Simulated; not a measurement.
# Mg4H6 at 3 levels of theory: results, times and hardware

Mg4H6 has 10 atoms, and is taken here with a charge of +1 and with spin multiplicity 2. A run at the PBE0-D4/def2-TZVP level (164 basis functions) took 5.5 s, on 4 threads of an Arm Neoverse V1, building on an earlier run. Every run below took under ten seconds.

Neighbour distances: Mg–Mg 2.79 to 3.00 Å, Mg–H 1.71 to 2.09 Å. Single points, run with an electronic-structure code. Settings: def2-TZVP (164 functions); unrestricted; no search from other starts; started from an earlier run. Each one ran with 4 threads of an Arm Neoverse V1.
- PBE-D4: 3.8 s; energy −803.12827 hartree
- r²SCAN-D4: 8.5 s; energy −803.53376 hartree
- PBE0-D4: 5.5 s; energy −803.21151 hartree

No ratio to PBE-D4 is drawn for r²SCAN-D4 or PBE0-D4, because of a start from an earlier run.

The PBE0-D4 run was launched with `dft run in.yaml --threads 4 --pin off --events-out ev --progress --plain --max-ram 3916MiB`.

Times are wall-clock times, each measured once on a host shared with other jobs, which makes it rough. The times of the program are those of a development build of December 2026. The results hold for the settings shown, and need not be converged.
